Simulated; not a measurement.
What LDA and CCSD(T) cost for C2H2BCl2F3O

C2H2BCl2F3O (SMILES FC(F)(F)COB(Cl)Cl) has 11 atoms, and is taken here as neutral and with spin multiplicity 1. A run at the CCSD(T)/def2-TZVPP level (329 basis functions) finished in 18 s, on one NVIDIA H100 GPU and 4 threads of an AMD EPYC 7R13 (Zen 3).

Neighbour distances include: B–Cl 1.74 to 1.76 Å, C–F 1.33 to 1.34 Å, C–O 1.40 Å, B–O 1.34 Å. Single points, run with an electronic-structure code. Hardware for each run: one NVIDIA H100 GPU and 4 threads of an AMD EPYC 7R13 (Zen 3).

Method        Basis                       Energy (hartree)  Correlation energy (hartree)  HOMO–LUMO gap (eV)  Dipole (D)  Wall time  Notes
LDA           def2-TZVPP (329 functions)  −1391.43998       –                             6.01                –           13 s
revPBE-D4     def2-TZVPP (329 functions)  −1397.49742       –                             6.21                –           13 s
B97M-V        def2-TZVPP (329 functions)  −1397.44588       –                             7.09                –           14 s
r²SCAN-D4     def2-TZVPP (329 functions)  −1397.52746       –                             6.84                1.93        11 s       also forces
CAM-B3LYP-D4  def2-TZVPP (329 functions)  −1397.69359       –                             11.14               –           15 s
HSE06-D4      def2-TZVPP (329 functions)  −1396.98294       –                             7.80                –           15 s
PBE0-D4       def2-TZVPP (329 functions)  −1397.01952       –                             8.59                –           12 s
B2PLYP        def2-TZVPP (329 functions)  −1397.24364       –                             –                   –           15 s       17 frozen orbitals
MP2           def2-QZVPP (599 functions)  −1396.11069       −1.92189                      –                   –           15 s       17 frozen orbitals
RPA@PBE       def2-TZVPP (329 functions)  −1396.75279       −2.72029                      –                   –           7.5 s      17 frozen orbitals
CCSD(T)       def2-TZVPP (329 functions)  −1396.01716       −1.87410                      –                   –           18 s       17 frozen orbitals

No ratio to LDA/def2-TZVPP is drawn for the higher levels, because of different settings or a GPU on a shared host. A busy host probably lengthened several of these runs.

The CCSD(T)/def2-TZVPP run was launched with:
    dft run in.yaml --threads 4 --pin off --events-out ev --progress --plain --max-ram 66560MiB --backend cuda --devices 0, --max-vram 37GiB

Each time is the wall time of a single run on a shared host, where other jobs can slow it. Other jobs may have used the GPU too. The program was a development build of December 2026, and later builds may differ in speed. Unless noted, its times include a search for a lower state from other starts. The results hold for the settings shown, and need not be converged.
